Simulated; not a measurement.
# The cost of calculations on CH5ClFGaSi

CH5ClFGaSi (SMILES C[SiH2][Ga]([F])[Cl]) has 10 atoms, and is taken here as neutral and with spin multiplicity 1. A run at the CCSD(T)/def2-TZVPP level (264 basis functions) took 6.0 s, on one NVIDIA H100 GPU and 2 threads of an AMD EPYC 7R13 (Zen 3). Every run below took under a minute.

Neighbour distances include: Ga–Cl 2.14 Å, Ga–Si 2.40 Å, Ga–F 1.76 Å, Si–C 1.87 Å. Single points, computed with an electronic-structure code.

| Method | Basis | Energy (hartree) | Correlation energy (hartree) | HOMO–LUMO gap (eV) | Dipole (D) | Wall time | Hardware | Notes |
| --- | --- | --- | --- | --- | --- | --- | --- | --- |
| LDA | def2-TZVPP (264 functions) | −2809.00208 | – | 4.63 | – | 2.1 s | 2 threads, AMD EPYC 7R13 (Zen 3) |  |
| BLYP-D4 | def2-TZVPP (264 functions) | −2815.75618 | – | 4.67 | – | 3.4 s | 2 threads, AMD EPYC 7R13 (Zen 3) |  |
| B97M-V | def2-TZVPP (264 functions) | −2815.11319 | – | 5.11 | – | 14 s | 2 threads, AMD EPYC 7R13 (Zen 3) |  |
| r²SCAN-D4 | def2-TZVPP (264 functions) | −2815.58000 | – | 5.17 | 3.85 | 7.5 s | 2 threads, AMD EPYC 7R13 (Zen 3) | also forces |
| CAM-B3LYP-D4 | def2-TZVPP (264 functions) | −2815.80929 | – | 8.88 | – | 7.5 s | 2 threads, AMD EPYC 7R13 (Zen 3) |  |
| HSE06-D4 | def2-TZVPP (264 functions) | −2815.02281 | – | 5.90 | – | 6.5 s | 2 threads, AMD EPYC 7R13 (Zen 3) |  |
| PBE0-D4 | def2-TZVPP (264 functions) | −2815.04468 | – | 6.66 | – | 6.5 s | 2 threads, AMD EPYC 7R13 (Zen 3) |  |
| B2PLYP | def2-TZVPP (264 functions) | −2815.00301 | – | – | – | 9.5 s | 2 threads, AMD EPYC 7R13 (Zen 3) | 21 frozen orbitals |
| MP2 | def2-QZVPP (493 functions) | −2813.44943 | −1.27141 | – | – | 7.5 s | 1 × NVIDIA H100 + 2 threads, AMD EPYC 7R13 (Zen 3) | 21 frozen orbitals |
| RPA@PBE | def2-TZVPP (264 functions) | −2813.58589 | −1.56008 | – | – | 8.5 s | 2 threads, AMD EPYC 7R13 (Zen 3) | 21 frozen orbitals |
| CCSD(T) | def2-TZVPP (264 functions) | −2813.14886 | −1.03936 | – | – | 6.0 s | 1 × NVIDIA H100 + 2 threads, AMD EPYC 7R13 (Zen 3) | 21 frozen orbitals |

On like hardware and at like settings, PBE0-D4/def2-TZVPP took about 3.1 times as long as LDA/def2-TZVPP, B2PLYP/def2-TZVPP about 4.5 times and RPA@PBE/def2-TZVPP about 4.0 times. No ratio to LDA/def2-TZVPP is drawn for r²SCAN-D4/def2-TZVPP, MP2/def2-QZVPP or CCSD(T)/def2-TZVPP, since the runs differ in hardware or settings.

The CCSD(T)/def2-TZVPP run was launched with `dft run in.yaml --threads 2 --pin off --events-out ev --progress --plain --max-ram 32768MiB --backend cuda --devices 0, --max-vram 18GiB`.

Times are wall-clock times, each measured once on a host shared with other jobs, which makes it rough. Other jobs may have used the GPU too. The times of the program are those of a development build of December 2026. Unless noted, its times include a search for a lower state from other starts. The results hold for the settings shown, and need not be converged.
